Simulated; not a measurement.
# C2H7NSe at 8 levels of theory: results, times and hardware

C2H7NSe (SMILES CNC[SeH]) has 11 atoms, and is taken here as neutral and with spin multiplicity 1. A run at the CCSD(T)/def2-TZVPP level (239 basis functions) took 84 s, on 4 threads of an Intel Xeon Platinum 8375C (Ice Lake). Every run below took under five minutes.

Neighbour distances include: C–Se 1.96 Å, C–N 1.43 to 1.45 Å, Se–H 1.47 Å, N–H 1.01 Å. Single points, computed with an electronic-structure code. Each one ran with 4 threads of an Intel Xeon Platinum 8375C (Ice Lake).

| Method | Basis | Energy (hartree) | Correlation energy (hartree) | HOMO–LUMO gap (eV) | Dipole (D) | Wall time | Notes |
| --- | --- | --- | --- | --- | --- | --- | --- |
| PBE-D4 | def2-TZVPP (239 functions) | −2536.22994 | – | 4.41 | 2.07 | 1.9 s | also forces |
| r²SCAN-D4 | def2-TZVPP (239 functions) | −2536.67092 | – | 4.97 | 2.18 | 3.2 s | also forces |
| PBE0-D4 | def2-TZVPP (239 functions) | −2536.32381 | – | 6.55 | – | 2.0 s |  |
| ωB97M-V | def2-TZVPP (239 functions) | −2536.55495 | – | 10.58 | 2.13 | 7.0 s | also forces |
| ωB97X-V | def2-TZVPP (239 functions) | −2536.50310 | – | 10.95 | – | 5.0 s |  |
| B2PLYP | def2-TZVPP (239 functions) | −2536.26248 | – | – | – | 4.0 s | 12 frozen orbitals |
| MP2 | def2-QZVPP (470 functions) | −2535.37240 | −1.18362 | – | – | 17 s | 12 frozen orbitals |
| CCSD(T) | def2-TZVPP (239 functions) | −2535.04836 | −0.91369 | – | – | 84 s | 12 frozen orbitals |

With matching settings and hardware, r²SCAN-D4/def2-TZVPP took about 1.7 times as long as PBE-D4/def2-TZVPP, and ωB97M-V/def2-TZVPP about 3.7 times. No ratio to PBE-D4/def2-TZVPP is drawn for the other higher levels, since the runs differ in settings.

The CCSD(T)/def2-TZVPP run was launched with `dft run in.yaml --threads 4 --pin off --events-out ev --progress --plain --max-ram 10444MiB`.

Times are wall-clock times, each measured once on a host shared with other jobs, which makes it rough. The times of the program are those of a development build of December 2026. Unless noted, its times include a search for a lower state from other starts. Results belong to these settings; their convergence is not shown here.
